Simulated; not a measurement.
# What PBEsol and HSE06 cost for Ga3Al5O12

The system is a periodic cell of composition Ga3Al5O12. A run at the HSE06 level (120 atoms, 1×1×1 shifted k mesh) needed 13 min, on 7 threads of an Arm Neoverse V2.

Cell: 120 atoms, space group P1, edges of 9.720, 9.720 and 13.179 Å, angles of 90°, 90° and 120°, 8.99 Å³ per atom. Single points with forces, populations and analysis of states, computed with an electronic-structure code. Settings: plane waves to 420 eV with PAW; a 1×1×1 shifted k mesh; no spin polarisation. Hardware for each run: 7 threads of an Arm Neoverse V2.

| Method | Gap (eV) | Largest force (eV/Å) | Wall time | Notes |
| --- | --- | --- | --- | --- |
| PBEsol | 4.67 | 6.019 | 31 s | also stress |
| HSE06 | 6.53 | 6.279 | 13 min |  |

No ratio is drawn from the two times, since the runs differ in settings. From PBEsol to HSE06 the gap goes from 4.67 to 6.53 eV. The forces show that the atoms are well away from equilibrium.

Each time is the wall time of a single run on a host shared with other jobs, which makes it rough. The program was a development build of December 2026, and later builds may differ in speed. Gaps are read on the k mesh, which can miss the band edges. The 1×1×1 mesh is coarse, and a denser one would cost more. The results hold for the settings shown, and need not be converged.
